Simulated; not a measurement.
# The cost of calculations on AlSiNH3Br

AlSiNH3Br has 7 atoms, and is taken here with a charge of −1 and with spin multiplicity 2. A run at the r²SCAN50-D3(BJ)/aug-pcseg-2 level (274 basis functions) needed 1.8 min, on 2 threads of an Intel Xeon 6975P-C (Granite Rapids). Every run below took under ten minutes.

Neighbour distances include: Si–Br 2.25 Å, Al–Si 2.29 Å, Si–N 1.74 Å, Al–N 1.78 Å. Single point, run with an electronic-structure code. Settings: def2-mTZVP (108 functions); restricted open-shell. CCSD (no frozen orbitals) took 5.1 min on 2 threads of an Intel Xeon 6975P-C (Granite Rapids). Result: energy −3160.24777 hartree, correlation energy −0.74949 hartree.

Another geometry was used too. Neighbour distances include: Si–Br 2.16 Å, Al–Si 2.20 Å, Si–N 1.67 Å, Al–N 1.71 Å. The geometry need not be a minimum. Single point with forces, run with an electronic-structure code. Settings: aug-pcseg-2 (274 functions); unrestricted. r²SCAN50-D3(BJ) took 1.8 min on 2 threads of an Intel Xeon 6975P-C (Granite Rapids). Result: energy −3162.61950 hartree.

The r²SCAN50-D3(BJ)/aug-pcseg-2 run was launched with `dft run in.yaml --threads 2 --pin off --events-out ev --progress --plain --max-ram 4352MiB`.

Times are wall-clock times, each measured once on a host shared with other jobs, which makes it rough. The program was a development build of December 2026, and later builds may differ in speed. Unless noted, its times include a search for a lower state from other starts. Results belong to these settings; their convergence is not shown here.
